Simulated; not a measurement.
# What PBE and CCSD(T) cost for HfS2

HfS2 has 3 atoms, and is taken here with a charge of +1 and with spin multiplicity 2. A run at the CCSD(T)/def2-TZVPP level (140 basis functions) needed 10 s, on 4 threads of an Arm Neoverse V2, building on an earlier run. Every run below took under a minute.

Neighbour distances: Hf–S 2.31 Å, S–S 2.13 Å. Single points, computed with an electronic-structure code. Settings: unrestricted; no search from other starts; core potential; started from an earlier run. Each run used 4 threads of an Arm Neoverse V2.

| Method | Basis | Energy (hartree) | Correlation energy (hartree) | Wall time | Notes |
| --- | --- | --- | --- | --- | --- |
| PBE-D4 | def2-TZVP (114 functions) | −843.86752 | – | 1.6 s | also forces |
| r²SCAN-D4 | def2-TZVP (114 functions) | −844.14378 | – | 4.1 s |  |
| LC-ωPBE | def2-TZVP (114 functions) | −843.92933 | – | 4.6 s |  |
| PBE0-D4 | def2-TZVP (114 functions) | −843.88603 | – | 2.6 s |  |
| PBE-QIDH | def2-TZVP (114 functions) | −843.60720 | – | 3.7 s | 10 frozen orbitals |
| CCSD(T) | def2-TZVPP (140 functions) | −843.00351 | −0.66976 | 10 s | 10 frozen orbitals |

No ratio to PBE-D4/def2-TZVP is drawn for the higher levels, since the runs differ in settings.

The CCSD(T)/def2-TZVPP run was launched with `dft run in.yaml --threads 4 --pin off --events-out ev --progress --plain --max-ram 3916MiB`.

Each time is the wall time of a single run on a host shared with other jobs, which makes it rough. The times of the program are those of a development build of December 2026. The results hold for the settings shown, and need not be converged.
